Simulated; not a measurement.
The cost of calculations on CH4NSn

CH4NSn (SMILES [CH2]1[NH2+][Sn]1) has 7 atoms, and is taken here with a charge of +1 and with spin multiplicity 1. A run at the CCSD(T)/def2-TZVP level (136 basis functions) needed 65 s, on 1 thread of an Intel Xeon at 2.5 GHz (Skylake/Cascade Lake). Every run below took under five minutes.

Neighbour distances include: Sn–N 2.31 Å, Sn–C 2.20 Å, C–N 1.47 Å, N–H 1.02 Å. Single points, computed with an electronic-structure code. Settings: core potential. Hardware for each run: 1 thread of an Intel Xeon at 2.5 GHz (Skylake/Cascade Lake).

Method   Basis                       Energy (hartree)  Correlation energy (hartree)  HOMO–LUMO gap (eV)  Wall time  Notes
PBE0     def2-TZVPD (166 functions)  −309.23593        –                             3.80                11 s       also forces
CCSD(T)  def2-TZVP (136 functions)   −308.49285        −0.70270                      –                   65 s       6 frozen orbitals

No cost ratio is given, since the runs differ in settings.

Another geometry was used too. Neighbour distances include: Sn–N 2.31 Å, Sn–C 2.23 Å, C–N 1.51 Å, N–H 1.02 Å. Single point, run with an electronic-structure code. Settings: def2-SVP (74 functions); no search from other starts; core potential. r²SCAN-D4 took 3.0 s on 1 thread of an Intel Xeon at 2.5 GHz (Skylake/Cascade Lake). Result: energy −309.24590 hartree.

The CCSD(T)/def2-TZVP run was launched with:
    dft run input.yaml --threads 1 --pin off --max-ram 2610MiB --events-out events.jsonl --progress --plain --runs-dir runs

Each time is the wall time of a single run on a host shared with other jobs, which makes it rough. The program was a development build of December 2026, and later builds may differ in speed. Unless noted, its times include a search for a lower state from other starts. The results hold for the settings shown, and need not be converged.
